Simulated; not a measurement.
Timings for SiNH3O: PBE, CCSD(T) and more

SiNH3O (SMILES N[Si]O) has 6 atoms, and is taken here as neutral and with spin multiplicity 1. A run at the CCSD(T)/def2-QZVPP level (274 basis functions) needed 3.1 s, on one NVIDIA H100 GPU and 2 threads of an AMD EPYC 7R13 (Zen 3). Every run below took under a minute.

Neighbour distances: Si–O 1.66 Å, Si–N 1.72 Å, O–H 0.96 Å, N–H 1.01 Å. Single points, run with an electronic-structure code.

Method     Basis                       Energy (hartree)  Correlation energy (hartree)  HOMO–LUMO gap (eV)  Dipole (D)  Wall time  Hardware                                            Notes
BLYP-D4    def2-TZVPP (146 functions)  −421.37670        –                             4.23                –           1.0 s      2 threads, AMD EPYC 7R13 (Zen 3)
revPBE-D4  def2-TZVPP (146 functions)  −421.30109        –                             4.22                –           1.4 s      2 threads, AMD EPYC 7R13 (Zen 3)
B97M-V     def2-TZVPP (146 functions)  −421.28525        –                             4.64                –           3.3 s      2 threads, AMD EPYC 7R13 (Zen 3)
r²SCAN-D4  def2-TZVPP (146 functions)  −421.29708        –                             4.52                3.23        2.5 s      2 threads, AMD EPYC 7R13 (Zen 3)                    also forces
HSE06-D4   def2-TZVPP (146 functions)  −421.11520        –                             5.33                –           1.9 s      2 threads, AMD EPYC 7R13 (Zen 3)
LC-ωPBE    def2-TZVPP (146 functions)  −421.21738        –                             10.89               –           1.3 s      2 threads, AMD EPYC 7R13 (Zen 3)
PBE0-D4    def2-TZVPP (146 functions)  −421.12796        –                             6.11                –           1.7 s      2 threads, AMD EPYC 7R13 (Zen 3)
B2PLYP     def2-TZVPP (146 functions)  −421.18560        –                             –                   –           2.9 s      2 threads, AMD EPYC 7R13 (Zen 3)                    7 frozen orbitals
RPA@PBE    def2-TZVPP (146 functions)  −420.97066        −0.89263                      –                   –           3.3 s      2 threads, AMD EPYC 7R13 (Zen 3)                    7 frozen orbitals
CCSD(T)    def2-TZVPP (146 functions)  −420.71518        −0.60076                      –                   –           13 s       2 threads, AMD EPYC 7R13 (Zen 3)                    7 frozen orbitals
CCSD(T)    def2-QZVPP (274 functions)  −420.77117        −0.64098                      –                   –           3.1 s      1 × NVIDIA H100 + 2 threads, AMD EPYC 7R13 (Zen 3)  7 frozen orbitals

No ratio to BLYP-D4/def2-TZVPP is drawn for the higher levels, because of different hardware or settings or possibly different loads on the hosts.

Another geometry was used too. Neighbour distances: Si–O 1.68 Å, Si–N 1.71 Å, O–H 0.96 Å, N–H 1.01 to 1.02 Å. Single points, computed with an electronic-structure code. Settings: def2-SVP (61 functions). Each one ran with 1 thread of an Arm Neoverse V1.

Method  Energy (hartree)  Correlation energy (hartree)  Wall time  Notes
PBE     −420.82753        –                             0.95 s
HF      −419.84086        –                             0.32 s
MP2     −420.28270        −0.44184                      0.38 s     7 frozen orbitals

No ratio to PBE is drawn for MP2, because of a very short run.

The CCSD(T)/def2-QZVPP run was launched with:
    dft run in.yaml --threads 2 --pin off --events-out ev --progress --plain --max-ram 20480MiB --backend cuda --devices 0, --max-vram 18GiB

Each time is the wall time of a single run on a shared host, where other jobs can slow it. Other jobs may have used the GPU too. The program was a development build of December 2026, and later builds may differ in speed. Unless noted, its times include a search for a lower state from other starts. Results belong to these settings; their convergence is not shown here.
